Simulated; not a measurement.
# Al2N2H6Cl2 at 2 levels of theory: results, times and hardware

Al2N2H6Cl2 has 12 atoms, and is taken here as neutral and with spin multiplicity 1. A run at the r²SCAN-D4/def2-SVP level (130 basis functions) took 3.3 s, on 2 threads of an Arm Neoverse V2.

Neighbour distances include: Al–Cl 2.03 Å, Al–Al 2.72 Å, Al–N 1.77 to 1.97 Å, Al–H 1.53 to 1.89 Å. Single points, run with an electronic-structure code. Each one ran with 2 threads of an Arm Neoverse V2.
- r²SCAN-D4 (def2-SVP, 130 functions; no search from other starts): 3.3 s; energy −1517.94536 hartree, HOMO–LUMO gap 5.76 eV
- HF (STO-3G, 52 functions): 0.26 s; energy −1498.48701 hartree

No cost ratio is given, since the runs differ in settings.

The r²SCAN-D4/def2-SVP run was launched with `dft run input.yaml --threads 2 --pin off --max-ram 6090MiB --events-out events.jsonl --progress --plain --runs-dir runs`.

Each time is the wall time of a single run on a shared host, where other jobs can slow it. The times of the program are those of a development build of December 2026. Unless noted, its times include a search for a lower state from other starts. The results hold for the settings shown, and need not be converged.
